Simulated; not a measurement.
# Timings for Ga2HO: PBE, CCSDT(Q) and more

Ga2HO has 4 atoms, and is taken here as neutral and with spin multiplicity 4, which need not be its ground state. A run at the CCSDT(Q)/cc-pVDZ level (73 basis functions) finished in 3.2 min, on 1 thread of an Arm Neoverse V1. Every run below took under five minutes.

Neighbour distances: Ga–Ga 2.68 Å, Ga–O 1.80 to 1.93 Å, Ga–H 1.60 Å. Single points, run with an electronic-structure code. Settings: cc-pVDZ (73 functions). Each run used 1 thread of an Arm Neoverse V1.

| Method | Energy (hartree) | Correlation energy (hartree) | Wall time | Notes |
| --- | --- | --- | --- | --- |
| PBE | −3924.72289 | – | 5.5 s | unrestricted |
| B97M-V | −3924.60712 | – | 25 s | unrestricted |
| r²SCAN | −3925.32411 | – | 14 s | unrestricted |
| HF | −3921.80960 | – | 9.0 s | unrestricted |
| B3LYP | −3925.47665 | – | 7.5 s | unrestricted |
| PBE0 | −3924.79322 | – | 8.0 s | unrestricted |
| ωB97M-V | −3925.14511 | – | 35 s | unrestricted |
| B2PLYP | −3924.48248 | – | 14 s | 29 frozen orbitals; unrestricted |
| MP2 | −3922.08554 | −0.28590 | 6.0 s | 29 frozen orbitals; restricted open-shell; no search from other starts; also forces |
| RPA@PBE | −3922.21985 | −0.47566 | 8.5 s | 29 frozen orbitals; unrestricted |
| CCSD(T) | −3922.11080 | −0.30121 | 32 s | 29 frozen orbitals; unrestricted |
| CCSDT(Q) | −3922.11404 | −0.30443 | 3.2 min | 29 frozen orbitals; unrestricted |

No ratio to PBE is drawn for the higher levels, because of different settings or searches for a lower state.

The CCSDT(Q) run was launched with `dft run in.yaml --threads 1 --pin off --events-out ev --progress --plain --max-ram 2393MiB`.

Each time is the wall time of a single run on a host shared with other jobs, which makes it rough. The times of the program are those of a development build of December 2026. Unless noted, its times include a search for a lower state from other starts. Results belong to these settings; their convergence is not shown here.
